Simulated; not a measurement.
# What PBE and PBE0 cost for B2H3Cl3

B2H3Cl3 has 8 atoms, and is taken here with a charge of −1 and with spin multiplicity 2. A run at the PBE0-D4/def2-TZVPD level (239 basis functions) needed 29 s, on 4 threads of an Arm Neoverse N1, building on an earlier run. Every run below took under a minute.

Neighbour distances: B–Cl 1.77 Å, B–B 1.80 Å, B–H 1.20 to 1.36 Å. Single points, computed with an electronic-structure code. Settings: def2-TZVPD (239 functions); unrestricted; no search from other starts; started from an earlier run. Each one ran with 4 threads of an Arm Neoverse N1.
- PBE-D4: 39 s; energy −1431.62138 hartree
- r²SCAN-D4: 36 s; energy −1432.13943 hartree
- PBE0-D4: 29 s; energy −1431.74296 hartree

No ratio to PBE-D4 is drawn for r²SCAN-D4 or PBE0-D4, because of a start from an earlier run. The highest filled level lies above zero in at least one run, where the extra charge is then held only by the finite basis.

The PBE0-D4 run was launched with `dft run in.yaml --threads 4 --pin off --events-out ev --progress --plain --max-ram 3916MiB`.

Times are wall-clock times, each measured once on a shared host, where other jobs can slow it. The program was a development build of December 2026, and later builds may differ in speed. Results belong to these settings; their convergence is not shown here.
